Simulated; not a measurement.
# AgZnSiH3S: results and run times by method

AgZnSiH3S (SMILES [SiH3][S][Zn][Ag]) has 7 atoms, and is taken here as neutral and with spin multiplicity 1. A run at the CCSD(T)/def2-SVP level (113 basis functions) needed 32 s, on 2 threads of an Arm Neoverse V1. Every run below took under a minute.

Neighbour distances: Ag–Zn 2.38 Å, Zn–S 2.21 Å, Si–S 2.14 Å, Si–H 1.49 to 1.51 Å. Single points, run with an electronic-structure code. Settings: core potential. Hardware for each run: 2 threads of an Arm Neoverse V1.
- PBE0 (def2-TZVPD, 207 functions; also forces): 12 s; energy −2615.45969 hartree, HOMO–LUMO gap 4.44 eV, dipole 3.95 D
- MP2 (def2-TZVPP, 246 functions; 15 frozen orbitals): 9.3 s; energy −2614.04470 hartree, correlation energy −1.81692 hartree
- CCSD(T) (def2-SVP, 113 functions; 15 frozen orbitals): 32 s; energy −2612.67312 hartree, correlation energy −0.96403 hartree

No ratio to PBE0/def2-TZVPD is drawn for MP2/def2-TZVPP or CCSD(T)/def2-SVP, since the runs differ in settings.

Another geometry was used too. Neighbour distances: Ag–Zn 2.40 Å, Zn–S 2.32 Å, Si–S 2.11 Å, Si–H 1.45 to 1.47 Å. Single point, run with an electronic-structure code. Settings: def2-SVP (113 functions); no search from other starts; core potential. r²SCAN-D4 took 3.0 s on 2 threads of an Arm Neoverse V1. Result: energy −2615.42131 hartree.

The CCSD(T)/def2-SVP run was launched with `dft run input.yaml --threads 2 --pin off --max-ram 4350MiB --events-out events.jsonl --progress --plain --runs-dir runs`.

Times are wall-clock times, each measured once on a host shared with other jobs, which makes it rough. The times of the program are those of a development build of December 2026. Unless noted, its times include a search for a lower state from other starts. Results belong to these settings; their convergence is not shown here.
